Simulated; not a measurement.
The cost of calculations on BSiH3F

BSiH3F has 6 atoms, and is taken here as neutral and with spin multiplicity 2. A run at the CCSD(T)/def2-TZVPP level (146 basis functions) took 50 s, on 2 threads of an Arm Neoverse V2.

Neighbour distances: B–Si 2.01 Å, B–F 1.34 Å, Si–H 1.51 to 1.69 Å, B–H 1.19 to 1.38 Å. Single points, run with an electronic-structure code. Settings: def2-TZVPP (146 functions); unrestricted. Hardware for each run: 2 threads of an Arm Neoverse V2.

Method     Energy (hartree)  Correlation energy (hartree)  Wall time  Notes
PBE-D4     −415.72144        –                             2.1 s
r²SCAN-D4  −415.92120        –                             5.5 s
B3LYP-D4   −416.03992        –                             2.9 s
PBE0-D4    −415.75229        –                             2.8 s
ωB97M-V    −415.93483        –                             9.5 s
CCSD(T)    −415.33276        −0.51281                      50 s       7 frozen orbitals

No ratio to PBE-D4 is drawn for the higher levels, because of different settings or searches for a lower state.

The CCSD(T) run was launched with:
    dft run in.yaml --threads 2 --pin off --events-out ev --progress --plain --max-ram 4352MiB

Times are wall-clock times, each measured once on a shared host, where other jobs can slow it. The times of the program are those of a development build of December 2026. Unless noted, its times include a search for a lower state from other starts. Results belong to these settings; their convergence is not shown here.
